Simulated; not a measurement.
# Timings for Zn31GeS32: PBEsol and HSE06

The system is a supercell of composition Zn31GeS32 with a charge of +1 per cell. A run at the HSE06 level (64 atoms, 1×1×1 shifted k mesh) needed 66 s, on one NVIDIA GB300 GPU and 8 threads of an Arm Neoverse V2.

Cell: 64 atoms, edges of 10.713 Å, angles of 90°, 19.21 Å³ per atom. Single point with forces, populations and analysis of states, computed with an electronic-structure code. Settings: plane waves to 420 eV with PAW; a 1×1×1 shifted k mesh; spin-polarised; symmetry off. HSE06 took 66 s on one NVIDIA GB300 GPU and 8 threads of an Arm Neoverse V2. Result: largest force 0.252 eV/Å.

At one k point in this cell, the results of HSE06 may be off.

Starting cell: 64 atoms, edges of 10.713 Å, angles of 90°, 19.21 Å³ per atom. Its atoms' positions may differ from those above. Relaxation of the atoms, computed with an electronic-structure code. Further output: populations. Settings: plane waves to 420 eV with PAW; a 1×1×1 shifted k mesh; spin-polarised; symmetry off. PBEsol took 7.6 s on one NVIDIA GB300 GPU and 8 threads of an Arm Neoverse V2. Result: gap 0.28 eV, net moment 1.00 μB.

The HSE06 run was launched with `dft run in.yaml --threads 8 --pin off --max-ram 118750MiB --runs-dir r --events-out ev --progress --plain --backend cuda --devices 0,`.

Times are wall-clock times, each measured once on a host shared with other jobs, which makes it rough. Other jobs may have used the GPU too. The times of the program are those of a development build of December 2026. With spin, its times can include a search for a lower state. Gaps lie between the cell's highest filled and lowest empty level on the k mesh. Results belong to these settings; their convergence is not shown here.
